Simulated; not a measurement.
# CH8NSi2: results and run times by method

CH8NSi2 (SMILES [SiH2]=[NH+]C[SiH3]) has 12 atoms, and is taken here with a charge of +1 and with spin multiplicity 1. A run at the r²SCAN-D4/def2-SVP level (104 basis functions) took 2.1 s, on 2 threads of an Arm Neoverse V1. Every run below took under ten seconds.

Neighbour distances include: Si–N 1.67 Å, Si–C 1.95 Å, C–N 1.46 Å, Si–H 1.45 to 1.46 Å. Single points, computed with an electronic-structure code. Each one ran with 2 threads of an Arm Neoverse V1.
- r²SCAN-D4 (def2-SVP, 104 functions; no search from other starts): 2.1 s; energy −676.00242 hartree
- HF (STO-3G, 36 functions): 0.16 s; energy −666.84594 hartree

No ratio is drawn from the two times, since the runs differ in settings.

The r²SCAN-D4/def2-SVP run was launched with `dft run input.yaml --threads 2 --pin off --max-ram 4350MiB --events-out events.jsonl --progress --plain --runs-dir runs`.

Times are wall-clock times, each measured once on a host shared with other jobs, which makes it rough. The program was a development build of December 2026, and later builds may differ in speed. Unless noted, its times include a search for a lower state from other starts. The results hold for the settings shown, and need not be converged.
